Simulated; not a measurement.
# What PBE and PBE0 cost for H2S5

H2S5 has 7 atoms, and is taken here with a charge of +1 and with spin multiplicity 2. A run at the PBE0-D4/def2-TZVP level (197 basis functions) finished in 17 s, on 4 threads of an Arm Neoverse V2, building on an earlier run. Every run below took under a minute.

Neighbour distances: S–S 2.09 to 2.10 Å, S–H 1.37 Å. Single points, computed with an electronic-structure code. Settings: def2-TZVP (197 functions); unrestricted; no search from other starts; started from an earlier run. Each run used 4 threads of an Arm Neoverse V2.

| Method | Energy (hartree) | Wall time |
| --- | --- | --- |
| PBE-D4 | −1991.11151 | 4.7 s |
| r²SCAN-D4 | −1991.79958 | 13 s |
| PBE0-D4 | −1991.23812 | 17 s |

No ratio to PBE-D4 is drawn for r²SCAN-D4 or PBE0-D4, because of a start from an earlier run.

The PBE0-D4 run was launched with `dft run in.yaml --threads 4 --pin off --events-out ev --progress --plain --max-ram 3916MiB`.

Each time is the wall time of a single run on a shared host, where other jobs can slow it. The program was a development build of December 2026, and later builds may differ in speed. Results belong to these settings; their convergence is not shown here.
